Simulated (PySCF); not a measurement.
# How long does PBE0 take for C5H7N?

C5H7N (SMILES C=NC1C=CC1) has 13 atoms, and is taken here as neutral and with spin multiplicity 1. An NMR calculation at the PBE0/pcSseg-1 level (137 basis functions) took 5.2 s in PySCF, on 1 thread of an AMD EPYC 9R45 (Zen 5).

Neighbour distances: C–N 1.25 to 1.42 Å, C–C 1.33 to 1.56 Å, C–H 1.07 to 1.10 Å. NMR calculations, run with PySCF 2.14.0 (with in-house routines). Settings: pcSseg-1 (137 functions); density fitting. Each run used 1 thread of an AMD EPYC 9R45 (Zen 5).

| Method | Mean C shielding (ppm) | Mean H shielding (ppm) | HOMO–LUMO gap (eV) | Wall time | Notes |
| --- | --- | --- | --- | --- | --- |
| B97-D | 71.2 | 26.39 | 4.48 | 6.3 s | continuum solvent, dichloromethane; also field gradients and a triplet excitation |
| PBE0 | 73.9 | 26.34 | 6.80 | 5.2 s |  |

No ratio is drawn from the two times, since the runs differ in settings.

Times are wall-clock times, each measured once on a shared host, where other jobs can slow it. The results hold for the settings shown, and need not be converged.
